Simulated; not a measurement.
# C3H4F3N: results and run times by method

C3H4F3N (SMILES N=CCC(F)(F)F) has 11 atoms, and is taken here as neutral and with spin multiplicity 1. A run at the CCSD(T)/def2-SVP level (118 basis functions) needed 23 s, on 2 threads of an Intel Xeon Platinum 8259CL (Cascade Lake). Every run below took under a minute.

Neighbour distances include: C–F 1.33 to 1.34 Å, C–N 1.27 Å, C–C 1.50 to 1.51 Å, N–H 1.02 Å. Single points, run with an electronic-structure code. Hardware for each run: 2 threads of an Intel Xeon Platinum 8259CL (Cascade Lake).

| Method | Basis | Energy (hartree) | Correlation energy (hartree) | HOMO–LUMO gap (eV) | Dipole (D) | Wall time | Notes |
| --- | --- | --- | --- | --- | --- | --- | --- |
| PBE0 | def2-SVPD (181 functions) | −470.19745 | – | 7.41 | 1.97 | 6.6 s | also forces |
| MP2 | def2-TZVPP (273 functions) | −470.32584 | −1.42644 | – | – | 9.6 s | 7 frozen orbitals |
| CCSD(T) | def2-SVP (118 functions) | −469.50783 | −1.17826 | – | – | 23 s | 7 frozen orbitals |

No ratio to PBE0/def2-SVPD is drawn for MP2/def2-TZVPP or CCSD(T)/def2-SVP, since the runs differ in settings.

Another geometry was used too. Neighbour distances include: C–F 1.34 Å, C–N 1.25 Å, C–C 1.50 to 1.52 Å, N–H 1.02 Å. Single point, run with an electronic-structure code. Settings: def2-SVP (118 functions); no search from other starts. r²SCAN-D4 took 2.2 s on 2 threads of an Intel Xeon Platinum 8259CL (Cascade Lake). Result: energy −470.41943 hartree.

The CCSD(T)/def2-SVP run was launched with `dft run input.yaml --threads 2 --pin off --max-ram 4350MiB --events-out events.jsonl --progress --plain --runs-dir runs`.

Each time is the wall time of a single run on a host shared with other jobs, which makes it rough. The times of the program are those of a development build of December 2026. Unless noted, its times include a search for a lower state from other starts. Results belong to these settings; their convergence is not shown here.
